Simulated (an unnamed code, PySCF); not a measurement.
# Timings for C2H9AlO2Si: r²SCAN, CCSD(T) and more

C2H9AlO2Si (SMILES CCO[SiH2][O][AlH2]) has 15 atoms, and is taken here as neutral and with spin multiplicity 1. A run at the CCSD(T)/def2-SVP level (137 basis functions) needed 15 s in the unnamed code, on 4 threads of an Arm Neoverse V1.

Neighbour distances include: Si–O 1.64 to 1.66 Å, Al–O 1.70 Å, C–O 1.41 Å, C–C 1.51 Å. Single points, run with the unnamed code. Each one ran with 4 threads of an Arm Neoverse V1.

| Method | Basis | Energy (hartree) | Correlation energy (hartree) | Wall time | Notes |
| --- | --- | --- | --- | --- | --- |
| MP2 | def2-TZVPP (334 functions) | −762.83876 | −1.02162 | 6.9 s | 14 frozen orbitals |
| CCSD(T) | def2-SVP (137 functions) | −762.24303 | −0.89793 | 15 s | 14 frozen orbitals |

No cost ratio is given, since the runs differ in settings.

Another geometry was used too. Neighbour distances include: Si–O 1.61 to 1.64 Å, Al–O 1.66 Å, C–O 1.40 Å, C–C 1.52 Å. NMR calculation with field gradients and fields on a grid, computed with PySCF 2.14.0 (with in-house routines). Settings: pcSseg-1 (161 functions); density fitting; PBE0. Result: mean C shielding 144.4 ppm, mean H shielding 28.14 ppm, HOMO–LUMO gap 7.07 eV.

Another geometry was used too. Neighbour distances include: Si–O 1.61 to 1.65 Å, Al–O 1.66 Å, C–O 1.40 Å, C–C 1.52 Å. Single point, computed with the unnamed code. Settings: def2-SVP (137 functions); no search from other starts. r²SCAN-D4 took 1.8 s on 4 threads of an Arm Neoverse V1. Result: energy −763.58454 hartree.

The CCSD(T)/def2-SVP run was launched with `dft run input.yaml --threads 4 --pin off --max-ram 7830MiB --events-out events.jsonl --progress --plain --runs-dir runs`.

Times are wall-clock times, each measured once on a shared host, where other jobs can slow it. The times of the unnamed code are those of a development build of December 2026. Unless noted, its times include a search for a lower state from other starts. The results hold for the settings shown, and need not be converged.
